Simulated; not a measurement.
# CH5BFNSi at 8 levels of theory: results, times and hardware

CH5BFNSi (SMILES FCB1N[SiH2]1) has 10 atoms, and is taken here as neutral and with spin multiplicity 1. A run at the CCSD(T)/def2-TZVPP level (236 basis functions) finished in 98 s, on 4 threads of an Arm Neoverse V1. Every run below took under five minutes.

Neighbour distances include: Si–N 1.75 Å, B–Si 1.92 Å, C–F 1.39 Å, B–N 1.38 Å. Single points, run with an electronic-structure code. Each one ran with 4 threads of an Arm Neoverse V1.

| Method | Basis | Energy (hartree) | Correlation energy (hartree) | HOMO–LUMO gap (eV) | Dipole (D) | Wall time | Notes |
| --- | --- | --- | --- | --- | --- | --- | --- |
| PBE-D4 | def2-TZVPP (236 functions) | −509.74982 | – | 4.88 | 2.81 | 2.2 s | also forces |
| r²SCAN-D4 | def2-TZVPP (236 functions) | −510.01031 | – | 5.37 | 2.87 | 4.1 s | also forces |
| B3LYP-D4 | def2-TZVPP (236 functions) | −510.18926 | – | 6.47 | 2.83 | 3.5 s | also forces |
| PBE0-D4 | def2-TZVPP (236 functions) | −509.78985 | – | 6.89 | – | 2.3 s |  |
| ωB97X-V | def2-TZVPP (236 functions) | −510.03443 | – | 11.15 | – | 6.5 s |  |
| B2PLYP | def2-TZVPP (236 functions) | −509.86880 | – | – | – | 4.3 s | 9 frozen orbitals |
| MP2 | def2-QZVPP (448 functions) | −509.29956 | −0.90188 | – | – | 16 s | 9 frozen orbitals |
| CCSD(T) | def2-TZVPP (236 functions) | −509.28717 | −0.90837 | – | – | 98 s | 9 frozen orbitals |

At the same numerical settings on the same kind of machine, r²SCAN-D4/def2-TZVPP took about 1.9 times as long as PBE-D4/def2-TZVPP, and B3LYP-D4/def2-TZVPP about 1.6 times. No ratio to PBE-D4/def2-TZVPP is drawn for the other higher levels, since the runs differ in settings.

The CCSD(T)/def2-TZVPP run was launched with `dft run in.yaml --threads 4 --pin off --events-out ev --progress --plain --max-ram 10444MiB`.

Times are wall-clock times, each measured once on a host shared with other jobs, which makes it rough. The times of the program are those of a development build of December 2026. Unless noted, its times include a search for a lower state from other starts. The results hold for the settings shown, and need not be converged.
